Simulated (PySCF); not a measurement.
Timings for C2H7B2F3N2: PBE and PBE0

C2H7B2F3N2 (SMILES FC(F)=C(F)[BH-]1[NH2+][BH2-][NH2+]1) has 16 atoms, and is taken here as neutral and with spin multiplicity 1. An NMR calculation at the PBE0/pcSseg-1 level (188 basis functions) needed 48 s in PySCF, on 1 thread of an Intel Xeon Platinum 8259CL (Cascade Lake).

Neighbour distances include: C–F 1.33 to 1.36 Å, C–C 1.32 Å, B–N 1.57 to 1.60 Å, B–C 1.61 Å. NMR calculations, run with PySCF 2.14.0 (with in-house routines). Settings: density fitting. Each run used 1 thread of an Intel Xeon Platinum 8259CL (Cascade Lake).

Method  Basis                     Mean C shielding (ppm)  Mean H shielding (ppm)  HOMO–LUMO gap (eV)  Wall time  Notes
PBE     def2-SVP (161 functions)  45.4                    29.13                   5.19                44 s
PBE0    pcSseg-1 (188 functions)  29.0                    29.01                   7.41                48 s       also field gradients

No ratio is drawn from the two times, since the runs differ in settings.

Times are wall-clock times, each measured once on a shared host, where other jobs can slow it. The results hold for the settings shown, and need not be converged.
